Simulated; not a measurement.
# C3H10N2OSi at 2 levels of theory: results, times and hardware

C3H10N2OSi (SMILES C=N[SiH](O)N(C)C) has 17 atoms, and is taken here as neutral and with spin multiplicity 1. A run at the r²SCAN-D4/def2-SVP level (152 basis functions) finished in 2.1 s, on 4 threads of an Arm Neoverse V1. Every run below took under ten seconds.

Neighbour distances include: Si–O 1.63 Å, Si–N 1.72 to 1.73 Å, C–N 1.24 to 1.44 Å, Si–H 1.46 Å. Single points, run with an electronic-structure code. Hardware for each run: 4 threads of an Arm Neoverse V1.
- r²SCAN-D4 (def2-SVP, 152 functions; no search from other starts): 2.1 s; energy −594.08361 hartree
- HF (STO-3G, 49 functions): 0.20 s; energy −584.96932 hartree

No ratio is drawn from the two times, since the runs differ in settings.

The r²SCAN-D4/def2-SVP run was launched with `dft run input.yaml --threads 4 --pin off --max-ram 7830MiB --events-out events.jsonl --progress --plain --runs-dir runs`.

Times are wall-clock times, each measured once on a shared host, where other jobs can slow it. The program was a development build of December 2026, and later builds may differ in speed. Unless noted, its times include a search for a lower state from other starts. The results hold for the settings shown, and need not be converged.
